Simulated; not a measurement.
# What PBEsol and r²SCAN cost for BeGeSb2

The system is a crystal of composition BeGeSb2. A relaxation of cell and atoms at the r²SCAN+rVV10 level (8 atoms, 6×6×6 k mesh) needed 5.6 min, on 2 threads of an AMD EPYC 7R13 (Zen 3). Every run below took under ten minutes.

Starting cell: 8 atoms, space group P4/mmm, edges of 5.954 Å, angles of 107.2°, 107.2° and 114°, 20.21 Å³ per atom. Relaxation of cell and atoms, computed with an electronic-structure code. Further output: fields on a grid. Settings: plane waves to 500 eV with PAW; a 6×6×6 k mesh; no spin polarisation. r²SCAN+rVV10 took 5.6 min on 2 threads of an AMD EPYC 7R13 (Zen 3). Result: relaxed volume 21.46 Å³/atom, no gap.

Starting cell: 8 atoms, space group I4/mcm, edges of 6.245 Å, angles of 104.8°, 104.8° and 119.2°, 22.92 Å³ per atom. Relaxation of cell and atoms, computed with an electronic-structure code. Settings: plane waves to 420 eV with PAW; a 4×4×4 k mesh; no spin polarisation. PBEsol took 26 s on 2 threads of an AMD EPYC 7R13 (Zen 3). Result: relaxed volume 20.21 Å³/atom, no gap.

The r²SCAN+rVV10 run was launched with `dft run input.yaml --threads 2 --pin off --max-ram 29491MiB --backend cpu --events-out ev --progress --plain --runs-dir out`.

Times are wall-clock times, each measured once on a host shared with other jobs, which makes it rough. The program was a development build of December 2026, and later builds may differ in speed. Results belong to these settings; their convergence is not shown here.
